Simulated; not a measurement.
# What HF and r²SCAN cost for C2H6O2Sn

C2H6O2Sn (SMILES CC(O)[O][SnH]) has 11 atoms, and is taken here as neutral and with spin multiplicity 1. A run at the r²SCAN-D4/def2-SVP level (112 basis functions) took 2.3 s, on 2 threads of an Arm Neoverse V2.

Neighbour distances include: Sn–O 2.02 Å, C–O 1.39 Å, C–C 1.53 Å, Sn–H 1.93 Å. Single points, computed with an electronic-structure code. Each one ran with 2 threads of an Arm Neoverse V2.
- r²SCAN-D4 (def2-SVP, 112 functions; no search from other starts; core potential): 2.3 s; energy −444.34328 hartree, HOMO–LUMO gap 2.80 eV
- HF (STO-3G, 53 functions): 0.44 s; energy −6189.22606 hartree

No cost ratio is given, since the runs differ in settings.

The r²SCAN-D4/def2-SVP run was launched with `dft run input.yaml --threads 2 --pin off --max-ram 5220MiB --events-out events.jsonl --progress --plain --runs-dir runs`.

Times are wall-clock times, each measured once on a host shared with other jobs, which makes it rough. The times of the program are those of a development build of December 2026. Unless noted, its times include a search for a lower state from other starts. Results belong to these settings; their convergence is not shown here.
